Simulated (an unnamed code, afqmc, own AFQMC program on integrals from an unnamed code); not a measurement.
# What PBE and CCSD(T) cost for GaBN

GaBN has 3 atoms, and is taken here as neutral and with spin multiplicity 4, which need not be its ground state. A run at the CCSD(T)/def2-TZVPP level (110 basis functions) finished in 62 s in the unnamed code, on 1 thread of an Arm Neoverse V1.

Neighbour distances: Ga–N 1.88 Å, B–N 1.26 Å. Single points, computed with the unnamed code.

| Method | Basis | Energy (hartree) | Correlation energy (hartree) | Wall time | Hardware | Notes |
| --- | --- | --- | --- | --- | --- | --- |
| PBE | cc-pVDZ (55 functions) | −2003.85698 | – | 2.6 s | 1 thread, AMD EPYC 9R45 (Zen 5) | unrestricted |
| r²SCAN | cc-pVDZ (55 functions) | −2004.19950 | – | 6.0 s | 1 thread, AMD EPYC 9R45 (Zen 5) | unrestricted |
| HF | cc-pVDZ (55 functions) | −2002.23707 | – | 1.3 s | 1 thread, AMD EPYC 9R45 (Zen 5) | unrestricted |
| B3LYP | cc-pVDZ (55 functions) | −2004.29952 | – | 1.2 s | 1 thread, AMD EPYC 9R45 (Zen 5) | unrestricted |
| PBE0 | cc-pVDZ (55 functions) | −2003.90013 | – | 1.1 s | 1 thread, AMD EPYC 9R45 (Zen 5) | unrestricted |
| ωB97M-V | cc-pVDZ (55 functions) | −2004.12061 | – | 3.0 s | 1 thread, AMD EPYC 9R45 (Zen 5) | unrestricted |
| B2PLYP | cc-pVDZ (55 functions) | −2003.76108 | – | 2.7 s | 1 thread, AMD EPYC 9R45 (Zen 5) | 16 frozen orbitals; unrestricted |
| MP2 | def2-QZVPP (203 functions) | −2002.64516 | −0.30533 | 75 s | 1 thread, Arm Neoverse V1 | 16 frozen orbitals; unrestricted |
| RPA@PBE | cc-pVDZ (55 functions) | −2002.59881 | −0.40431 | 3.8 s | 1 thread, AMD EPYC 9R45 (Zen 5) | 16 frozen orbitals; unrestricted |
| CCSD(T) | cc-pVDZ (55 functions) | −2002.49657 | −0.25950 | 6.5 s | 1 thread, AMD EPYC 9R45 (Zen 5) | 16 frozen orbitals; unrestricted |
| CCSD(T) | def2-TZVPP (110 functions) | −2002.60763 | −0.31190 | 62 s | 1 thread, Arm Neoverse V1 | 16 frozen orbitals; unrestricted |
| CCSD(T) | def2-TZVPP (110 functions) | −2002.60712 | −0.31839 | 13 s | 1 × NVIDIA H100 + 2 threads, AMD EPYC 7R13 (Zen 3) | 16 frozen orbitals; restricted open-shell |
| BCCD(T) | cc-pVDZ (55 functions) | −2002.49684 | −0.25977 | 7.0 s | 1 thread, AMD EPYC 9R45 (Zen 5) | 16 frozen orbitals; unrestricted |
| CCSDT | cc-pVDZ (55 functions) | −2002.49720 | −0.26733 | 10 s | 1 thread, AMD EPYC 9R45 (Zen 5) | 16 frozen orbitals; restricted open-shell |
| CCSDT(Q) | cc-pVDZ (55 functions) | −2002.49906 | −0.26198 | 20 s | 1 thread, AMD EPYC 9R45 (Zen 5) | 16 frozen orbitals; unrestricted |

No ratio to PBE/cc-pVDZ is drawn for the higher levels, because of different hardware or settings or searches for a lower state. CCSDT(Q)/cc-pVDZ lies 2.49 millihartree below CCSD(T)/cc-pVDZ.

The geometry is the same as above. Single point, computed with afqmc (an in-house AFQMC program). Settings: cc-pVDZ (55 functions); unrestricted; 11 correlated electrons; integrals made beforehand. AFQMC/HF (phaseless, with the HF trial state; statistical error 3.09 millihartree) result: energy −2002.49914 hartree.

The CCSD(T)/def2-TZVPP (CPU) run was launched with `dft run in.yaml --threads 1 --pin off --events-out ev --progress --plain --max-ram 1843MiB`.

Times are wall-clock times, each measured once on a shared host, where other jobs can slow it. Other jobs may have used the GPU too. The unnamed code was a development build of December 2026, and later builds may differ in speed. Unless noted, its times include a search for a lower state from other starts. Results belong to these settings; their convergence is not shown here.
